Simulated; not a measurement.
# The cost of calculations on CF2Ge

CF2Ge has 4 atoms, and is taken here as neutral and with spin multiplicity 1. A run at the CCSD(T)/def2-SVP level (74 basis functions) took 5.1 s, on 1 thread of an Arm Neoverse V1. Every run below took under a minute.

Neighbour distances: Ge–F 1.72 Å, Ge–C 1.87 Å. Single points, computed with an electronic-structure code. Settings: def2-SVP (74 functions). Each run used 1 thread of an Arm Neoverse V1.

| Method | Energy (hartree) | Correlation energy (hartree) | Wall time | Notes |
| --- | --- | --- | --- | --- |
| PBE | −2313.63021 | – | 2.9 s |  |
| SVWN5 | −2309.41359 | – | 1.9 s |  |
| r²SCAN | −2314.05979 | – | 7.8 s |  |
| HF | −2311.48449 | – | 1.4 s |  |
| B3LYP | −2314.21728 | – | 2.6 s |  |
| CAM-B3LYP | −2314.22102 | – | 3.3 s |  |
| ωB97M-V | −2313.99942 | – | 14 s |  |
| B2PLYP | −2313.61641 | – | 4.5 s | 12 frozen orbitals |
| MP2 | −2312.17495 | −0.69046 | 2.8 s | 12 frozen orbitals |
| CCSD(T) | −2312.21039 | −0.72590 | 5.1 s | 12 frozen orbitals |

No ratio to PBE is drawn for the higher levels, because of different settings or searches for a lower state. MP2 gives 95 % of the correlation energy of CCSD(T).

The CCSD(T) run was launched with `dft run in.yaml --threads 1 --pin off --max-ram 3480MiB --events-out events.jsonl --progress --plain --runs-dir runs`.

Each time is the wall time of a single run on a host shared with other jobs, which makes it rough. The program was a development build of December 2026, and later builds may differ in speed. Unless noted, its times include a search for a lower state from other starts. The results hold for the settings shown, and need not be converged.
